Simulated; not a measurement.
# C5H2BrN3 at 3 levels of theory: results, times and hardware

C5H2BrN3 (SMILES N#Cc1cc(Br)ncn1) has 11 atoms, and is taken here as neutral and with spin multiplicity 1. A run at the CCSD(T)/def2-SVP level (154 basis functions) needed 91 s, on 2 threads of an Intel Xeon at 2.7 GHz. Every run below took under five minutes.

Neighbour distances: C–Br 1.88 Å, C–N 1.16 to 1.34 Å, C–C 1.40 to 1.44 Å, C–H 1.09 to 1.10 Å. Single points, computed with an electronic-structure code. Hardware for each run: 2 threads of an Intel Xeon at 2.7 GHz.

| Method | Basis | Energy (hartree) | Correlation energy (hartree) | Wall time | Notes |
| --- | --- | --- | --- | --- | --- |
| MP2 | def2-TZVPP (324 functions) | −2927.98064 | −1.60938 | 25 s | 17 frozen orbitals |
| CCSD(T) | def2-SVP (154 functions) | −2927.05614 | −1.40464 | 91 s | 17 frozen orbitals |

No ratio is drawn from the two times, since the runs differ in settings.

Another geometry was used too. Neighbour distances: C–Br 1.89 Å, C–N 1.14 to 1.33 Å, C–C 1.39 to 1.43 Å, C–H 1.08 Å. Single point, run with an electronic-structure code. Settings: def2-SVP (154 functions); no search from other starts. r²SCAN-D4 took 3.6 s on 2 threads of an Intel Xeon at 2.7 GHz. Result: energy −2929.33276 hartree, HOMO–LUMO gap 3.65 eV.

The CCSD(T)/def2-SVP run was launched with `dft run input.yaml --threads 2 --pin off --max-ram 5220MiB --events-out events.jsonl --progress --plain --runs-dir runs`.

Times are wall-clock times, each measured once on a shared host, where other jobs can slow it. The program was a development build of December 2026, and later builds may differ in speed. Unless noted, its times include a search for a lower state from other starts. Results belong to these settings; their convergence is not shown here.
